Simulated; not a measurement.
# How long does PBE0 take for Na5?

Na5 has 5 atoms, and is taken here with a charge of +1 and with spin multiplicity 3, which need not be its ground state. A run at the PBE0/def2-TZVP level (160 basis functions) needed 5.5 s, on 4 threads of an Arm Neoverse V2. Every run below took under ten seconds.

Neighbour distances: Na–Na 3.43 to 3.59 Å. Single points, computed with an electronic-structure code. Settings: def2-TZVP (160 functions); unrestricted; no search from other starts. Hardware for each run: 4 threads of an Arm Neoverse V2.
- PBE (started from an earlier run): 2.6 s; energy −810.73191 hartree
- r²SCAN (started from an earlier run): 7.5 s; energy −811.14964 hartree
- PBE0: 5.5 s; energy −810.80135 hartree

No ratio to PBE is drawn for r²SCAN or PBE0, because of different settings or a start from an earlier run.

The PBE0 run was launched with `dft run in.yaml --threads 4 --pin off --events-out ev --progress --plain --max-ram 3916MiB`.

Each time is the wall time of a single run on a host shared with other jobs, which makes it rough. The times of the program are those of a development build of December 2026. The results hold for the settings shown, and need not be converged.
